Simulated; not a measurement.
# Cd2H4O2: results and run times by method

Cd2H4O2 has 8 atoms, and is taken here with a charge of +1 and with spin multiplicity 2. A run at the PBE0-D4/def2-TZVP level (166 basis functions) finished in 22 s, on 4 threads of an Intel Xeon at 2.5 GHz, building on an earlier run. Every run below took under a minute.

Neighbour distances: Cd–Cd 3.44 Å, Cd–O 2.16 Å, Cd–H 1.67 Å, O–H 0.96 Å. Single points, run with an electronic-structure code. Settings: def2-TZVP (166 functions); unrestricted; no search from other starts; core potential; started from an earlier run. Each one ran with 4 threads of an Intel Xeon at 2.5 GHz.
- PBE-D4: 20 s; energy −487.99041 hartree
- r²SCAN-D4: 32 s; energy −488.18538 hartree
- PBE0-D4: 22 s; energy −487.95393 hartree

No ratio to PBE-D4 is drawn for r²SCAN-D4 or PBE0-D4, because of a start from an earlier run.

The PBE0-D4 run was launched with `dft run in.yaml --threads 4 --pin off --events-out ev --progress --plain --max-ram 3916MiB`.

Each time is the wall time of a single run on a host shared with other jobs, which makes it rough. The program was a development build of December 2026, and later builds may differ in speed. Results belong to these settings; their convergence is not shown here.
